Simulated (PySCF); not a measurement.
# C6H8O2: results and run times by method

C6H8O2 (SMILES CCC1C=COC1=O) has 16 atoms, and is taken here as neutral and with spin multiplicity 1. An NMR calculation at the PBE0/pcSseg-1 level (176 basis functions) finished in 17 s in PySCF, on 1 thread of an AMD EPYC 9R14 (Zen 4). Every run below took under a minute.

Neighbour distances: C–O 1.20 to 1.37 Å, C–C 1.33 to 1.54 Å, C–H 1.07 to 1.09 Å. NMR calculations, run with PySCF 2.14.0 (with in-house routines). Settings: density fitting.

| Method | Basis | Mean C shielding (ppm) | Mean H shielding (ppm) | HOMO–LUMO gap (eV) | Wall time | Hardware | Notes |
| --- | --- | --- | --- | --- | --- | --- | --- |
| BP86 | 6-31++G** (192 functions) | 109.7 | 28.77 | 4.37 | 25 s | 1 thread, Intel Xeon Platinum 8488C (Sapphire Rapids) | continuum solvent, chloroform |
| HSE06 | 3-21G (88 functions) | 129.8 | 30.23 | 6.05 | 15 s | 1 thread, Intel Xeon Platinum 8488C (Sapphire Rapids) |  |
| PBE0 | pcSseg-1 (176 functions) | 96.2 | 28.87 | 6.72 | 17 s | 1 thread, AMD EPYC 9R14 (Zen 4) | also field gradients |

No ratio to BP86/6-31++G** is drawn for HSE06/3-21G or PBE0/pcSseg-1, since the runs differ in hardware or settings.

Times are wall-clock times, each measured once on a shared host, where other jobs can slow it. The results hold for the settings shown, and need not be converged.
